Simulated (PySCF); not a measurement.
# What KT2 and PBE0 cost for C8H12BN

C8H12BN (SMILES B1CCCC1n1cccc1) has 22 atoms, and is taken here as neutral and with spin multiplicity 1. An NMR calculation at the PBE0/pcSseg-1 level (230 basis functions) took 44 s in PySCF, on 1 thread of an Arm Neoverse V2. Every run below took under five minutes.

Neighbour distances include: C–N 1.37 to 1.45 Å, C–C 1.38 to 1.54 Å, B–C 1.56 to 1.60 Å, C–H 1.09 to 1.12 Å. NMR calculations, run with PySCF 2.14.0 (with in-house routines). Settings: pcSseg-1 (230 functions); density fitting. Each run used 1 thread of an Arm Neoverse V2.

| Method | Mean C shielding (ppm) | Mean H shielding (ppm) | HOMO–LUMO gap (eV) | Wall time | Notes |
| --- | --- | --- | --- | --- | --- |
| KT2 | 108.0 | 27.24 | 2.60 | 60 s |  |
| PBE0 | 105.3 | 27.29 | 4.85 | 44 s | continuum solvent, cyclohexane |

No ratio is drawn from the two times, since the runs differ in settings.

Each time is the wall time of a single run on a shared host, where other jobs can slow it. Results belong to these settings; their convergence is not shown here.
